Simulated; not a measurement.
Timings for BaTi2As2O: PBE and r²SCAN

The system is a crystal of composition BaTi2As2O. A run at the r²SCAN level (6 atoms, 4×4×4 k mesh) needed 76 s, on 1 thread of an Arm Neoverse V1.

Cell: 6 atoms, space group P4/mmm, edges of 4.065, 4.065 and 7.367 Å, angles of 90°, 20.29 Å³ per atom. Single points with forces and stress, run with an electronic-structure code.

Method  Basis        k mesh  Gap (eV)  Pressure (GPa)  Largest force (eV/Å)  Net moment (μB)  Wall time  Hardware                                              Notes
PBE     PAW, 600 eV  8×8×5   none      −0.7            0.020                 –                13 s       4 threads, Intel Xeon Platinum 8259CL (Cascade Lake)  no spin polarisation
r²SCAN  PAW, 500 eV  4×4×4   none      −1.3            0.132                 1.05             76 s       1 thread, Arm Neoverse V1                             spin-polarised; also populations

No cost ratio is given, since the runs differ in hardware and settings.

The starting cell is the same as above. Relaxation of cell and atoms, run with an electronic-structure code. Further output: populations. Settings: plane waves to 500 eV with PAW; a 10×10×6 k mesh; spin-polarised. r²SCAN took 17 min on 1 thread of an Arm Neoverse V1. Result: relaxed volume 20.13 Å³/atom, no gap, net moment 1.25 μB.

The r²SCAN (single point) run was launched with:
    dft run input.yaml --threads 1 --pin off --max-ram 2560MiB --backend cpu --events-out ev --progress --plain --runs-dir out

Times are wall-clock times, each measured once on a host shared with other jobs, which makes it rough. The times of the program are those of a development build of December 2026. With spin, its times can include a search for a lower state. Some runs may not have reached the lowest state. The results hold for the settings shown, and need not be converged.
